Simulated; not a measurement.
# The cost of calculations on CH4GeS

CH4GeS (SMILES [CH2]1[S][GeH2]1) has 7 atoms, and is taken here as neutral and with spin multiplicity 3, which need not be its ground state. A run at the revPBE0-D3(BJ)/cc-pVTZ-DK level (163 basis functions) finished in 32 s, on 2 threads of an AMD EPYC 7B13 (Zen 3). Every run below took under a minute.

Neighbour distances include: Ge–S 2.19 Å, Ge–C 1.93 Å, C–S 1.85 Å, Ge–H 1.53 Å. Single points with forces, run with an electronic-structure code. Settings: unrestricted. Each run used 2 threads of an AMD EPYC 7B13 (Zen 3).
- r²SCAN-D3(BJ) (aug-pcseg-2, 247 functions): 53 s; energy −2515.54225 hartree, dipole 1.84 D
- revPBE0-D3(BJ) (cc-pVTZ-DK, 163 functions): 32 s; energy −2538.27051 hartree, dipole 1.90 D

No cost ratio is given, since the runs differ in settings.

The revPBE0-D3(BJ)/cc-pVTZ-DK run was launched with `dft run in.yaml --threads 2 --pin off --events-out ev --progress --plain --max-ram 4352MiB`.

Each time is the wall time of a single run on a host shared with other jobs, which makes it rough. The times of the program are those of a development build of December 2026. Unless noted, its times include a search for a lower state from other starts. The results hold for the settings shown, and need not be converged.
